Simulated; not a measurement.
# Timings for BNH: PBE, CCSD(T) and more

BNH has 3 atoms, and is taken here with a charge of +1 and with spin multiplicity 1. A run at the CCSD(T)/def2-QZVPP level (144 basis functions) finished in 2.4 s, on one NVIDIA H100 GPU and 1 thread of an AMD EPYC 7R13 (Zen 3).

Neighbour distances: B–N 1.31 Å, B–H 1.17 Å. Single points, computed with an electronic-structure code.

| Method | Basis | Energy (hartree) | Correlation energy (hartree) | Wall time | Hardware | Notes |
| --- | --- | --- | --- | --- | --- | --- |
| PBE | cc-pVDZ (33 functions) | −79.54504 | – | 2.6 s | 1 thread, AMD EPYC 7R13 (Zen 3) | unrestricted |
| r²SCAN | cc-pVDZ (33 functions) | −79.61418 | – | 2.3 s | 1 thread, AMD EPYC 7R13 (Zen 3) | unrestricted |
| HF | cc-pVDZ (33 functions) | −79.26766 | – | 0.46 s | 1 thread, AMD EPYC 7R13 (Zen 3) | unrestricted |
| B3LYP | cc-pVDZ (33 functions) | −79.66631 | – | 0.93 s | 1 thread, AMD EPYC 7R13 (Zen 3) | unrestricted |
| PBE0 | cc-pVDZ (33 functions) | −79.55974 | – | 1.1 s | 1 thread, AMD EPYC 7R13 (Zen 3) | unrestricted |
| ωB97M-V | cc-pVDZ (33 functions) | −79.63085 | – | 3.5 s | 1 thread, AMD EPYC 7R13 (Zen 3) | unrestricted |
| B2PLYP | cc-pVDZ (33 functions) | −79.58413 | – | 1.4 s | 1 thread, AMD EPYC 7R13 (Zen 3) | 2 frozen orbitals; unrestricted |
| MP2 | 6-31G (20 functions) | −79.30066 | −0.08936 | 0.63 s | 1 thread, Arm Neoverse V1 | 2 frozen orbitals; unrestricted; also forces |
| RPA@PBE | cc-pVDZ (33 functions) | −79.55168 | −0.29709 | 3.5 s | 1 thread, AMD EPYC 7R13 (Zen 3) | 2 frozen orbitals; unrestricted |
| SC-NEVPT2(2,4) | def2-mTZVP (41 functions) | −79.44233 | – | 0.33 s | 1 thread, Arm Neoverse V1 | density fitting; also forces |
| CCSD(T) | cc-pVDZ (33 functions) | −79.41069 | −0.20456 | 0.46 s | 1 thread, AMD EPYC 7R13 (Zen 3) | 2 frozen orbitals |
| CCSD(T) | def2-QZVPP (144 functions) | −79.49218 | −0.26174 | 2.4 s | 1 × NVIDIA H100 + 1 thread, AMD EPYC 7R13 (Zen 3) | 2 frozen orbitals |
| full CI | 6-31G (20 functions) | −79.29986 | – | 18 s | 1 thread, Arm Neoverse V1 | 2 frozen orbitals |

No ratio to PBE/cc-pVDZ is drawn for the higher levels, because of different hardware or settings or searches for a lower state. ⟨S²⟩ of the unrestricted determinant reaches 1.01, against 0.00 for a pure spin state.

The CCSD(T)/def2-QZVPP run was launched with `dft run in.yaml --threads 1 --pin off --events-out ev --progress --plain --max-ram 24576MiB --backend cuda --devices 0, --max-vram 18GiB`.

Times are wall-clock times, each measured once on a host shared with other jobs, which makes it rough. Other jobs may have used the GPU too. The times of the program are those of a development build of December 2026. Unless noted, its times include a search for a lower state from other starts. The results hold for the settings shown, and need not be converged.
